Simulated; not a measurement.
# How long does RPA@PBE take for C4H20N4NiO2?

C4H20N4NiO2 has 31 atoms, and is taken here with a charge of +2 and with spin multiplicity 3, which need not be its ground state. A run at the RPA@PBE/def2-TZVP level (475 basis functions) needed 9.0 s, on one NVIDIA H100 GPU and 2 threads of an AMD EPYC 7R13 (Zen 3), building on an earlier run. Every run below took under a minute.

Neighbour distances include: Ni–O 2.20 Å, Ni–N 2.11 Å, C–N 1.49 Å, C–C 1.52 Å. Single points, computed with an electronic-structure code. Settings: unrestricted; no search from other starts. Each one ran with one NVIDIA H100 GPU and 2 threads of an AMD EPYC 7R13 (Zen 3).

| Method | Basis | Energy (hartree) | Correlation energy (hartree) | Wall time | Notes |
| --- | --- | --- | --- | --- | --- |
| BLYP-D4 | def2-TZVP (475 functions) | −2041.99251 | – | 6.0 s | density fitting; started from an earlier run |
| PBE-D4 | def2-TZVP (475 functions) | −2041.19337 | – | 5.5 s | density fitting; started from an earlier run; also forces |
| r²SCAN-D4 | def2-TZVP (475 functions) | −2041.77558 | – | 7.5 s | density fitting; started from an earlier run |
| HF | 6-31G (157 functions) | −2036.73980 | – | 2.2 s |  |
| B3LYP-D4 | def2-TZVP (475 functions) | −2042.16097 | – | 4.4 s | density fitting; started from an earlier run |
| PBE0-D4 | def2-SVP (271 functions) | −2040.44930 | – | 4.8 s | started from an earlier run |
| PBE-QIDH | def2-TZVP (475 functions) | −2040.95213 | – | 11 s | 15 frozen orbitals; density fitting; started from an earlier run |
| MP2 | def2-TZVP (475 functions) | −2039.93324 | −2.56726 | 5.5 s | 15 frozen orbitals; started from an earlier run |
| RPA@PBE | def2-TZVP (475 functions) | −2041.18334 | −4.04024 | 9.0 s | 15 frozen orbitals; started from an earlier run |

No ratio to PBE-D4/def2-TZVP is drawn for the higher levels, since the runs differ in settings.

The RPA@PBE/def2-TZVP run was launched with `dft run in.yaml --threads 2 --pin off --events-out ev --progress --plain --max-ram 22528MiB --backend cuda --devices 0, --max-vram 18GiB`.

Each time is the wall time of a single run on a shared host, where other jobs can slow it. Other jobs may have used the GPU too. The times of the program are those of a development build of December 2026. The results hold for the settings shown, and need not be converged.
